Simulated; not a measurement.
# How long does r²SCAN take for Zr2O?

The system is a crystal of composition Zr2O. A run at the r²SCAN level (9 atoms, 6×6×6 k mesh) finished in 31 s, on 1 thread of an Intel Xeon Platinum 8375C (Ice Lake).

Cell: 9 atoms, space group P-31m, edges of 5.637, 5.637 and 5.234 Å, angles of 90°, 90° and 120°, 16.00 Å³ per atom. Single points with forces and stress, computed with an electronic-structure code. Settings: a 6×6×6 k mesh; no spin polarisation. Each one ran with 1 thread of an Intel Xeon Platinum 8375C (Ice Lake).
- PBE (plane waves to 420 eV with PAW; also bands on a path, DOS, Bader charges, populations and fields on a grid): 3.3 min; no gap, pressure 0.0 GPa, largest force 0.001 eV/Å
- r²SCAN (plane waves to 500 eV with PAW): 31 s; no gap, pressure −1.2 GPa, largest force 0.032 eV/Å

No ratio is drawn from the two times, since the runs differ in settings.

The r²SCAN run was launched with `dft run input.yaml --threads 1 --pin off --max-ram 2560MiB --backend cpu --events-out ev --progress --plain --runs-dir out`.

Times are wall-clock times, each measured once on a host shared with other jobs, which makes it rough. The times of the program are those of a development build of December 2026. The results hold for the settings shown, and need not be converged.
